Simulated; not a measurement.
# Timings for WPt3: PBE and r²SCAN

The system is a crystal of composition WPt3. A relaxation of cell and atoms at the r²SCAN level (4 atoms, 4×4×4 k mesh) needed 8.8 s, on 1 thread of an Intel Xeon 6975P-C (Granite Rapids). Every run below took under ten seconds.

Starting cell: 4 atoms, space group Pm-3m, edges of 3.923 Å, angles of 90°, 15.09 Å³ per atom. Relaxations of cell and atoms, computed with an electronic-structure code. Settings: a 4×4×4 k mesh; no spin polarisation.
- PBE (plane waves to 420 eV with PAW): 3.1 s on 1 thread of an AMD EPYC 9R45 (Zen 5); relaxed volume 15.62 Å³/atom, no gap
- r²SCAN (plane waves to 500 eV with PAW): 8.8 s on 1 thread of an Intel Xeon 6975P-C (Granite Rapids); relaxed volume 15.30 Å³/atom, no gap

No ratio is drawn from the two times, since the runs differ in hardware and settings.

The r²SCAN run was launched with `dft run input.yaml --threads 1 --pin off --max-ram 2560MiB --backend cpu --events-out ev --progress --plain --runs-dir out`.

Times are wall-clock times, each measured once on a shared host, where other jobs can slow it. The program was a development build of December 2026, and later builds may differ in speed. The results hold for the settings shown, and need not be converged.
